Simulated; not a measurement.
# What r²SCAN and HSE06 cost for Si12AsO22

The system is a supercell of composition Si12AsO22 with a charge of +2 per cell. A run at the HSE06 level (35 atoms, 1×1×1 shifted k mesh) took 11 s, on one NVIDIA H100 GPU and 4 threads of an AMD EPYC 7R13 (Zen 3).

Cell: 35 atoms, edges of 9.902, 9.902 and 5.443 Å, angles of 90°, 90° and 120°, 13.20 Å³ per atom. Single points with forces, populations and analysis of states, computed with an electronic-structure code. Settings: a 1×1×1 shifted k mesh; spin-polarised; symmetry off.
- r²SCAN (plane waves to 500 eV with PAW): 35 s on 4 threads of an AMD EPYC 7R13 (Zen 3); gap 1.56 eV, largest force 0.310 eV/Å, net moment 1.00 μB
- HSE06 (plane waves to 420 eV with PAW): 11 s on one NVIDIA H100 GPU and 4 threads of an AMD EPYC 7R13 (Zen 3); gap 2.34 eV, largest force 0.471 eV/Å, net moment 1.00 μB

No cost ratio is given, since the runs differ in hardware and settings.

The HSE06 run was launched with `dft run in.yaml --threads 4 --pin off --max-ram 42750MiB --runs-dir r --events-out ev --progress --plain --backend cuda --devices 0, --max-vram 37GiB`.

Times are wall-clock times, each measured once on a host shared with other jobs, which makes it rough. Other jobs may have used the GPU too. The program was a development build of December 2026, and later builds may differ in speed. With spin, its times can include a search for a lower state. Gaps lie between the cell's highest filled and lowest empty level on the k mesh. The 1×1×1 mesh is coarse, and a denser one would cost more. The results hold for the settings shown, and need not be converged.
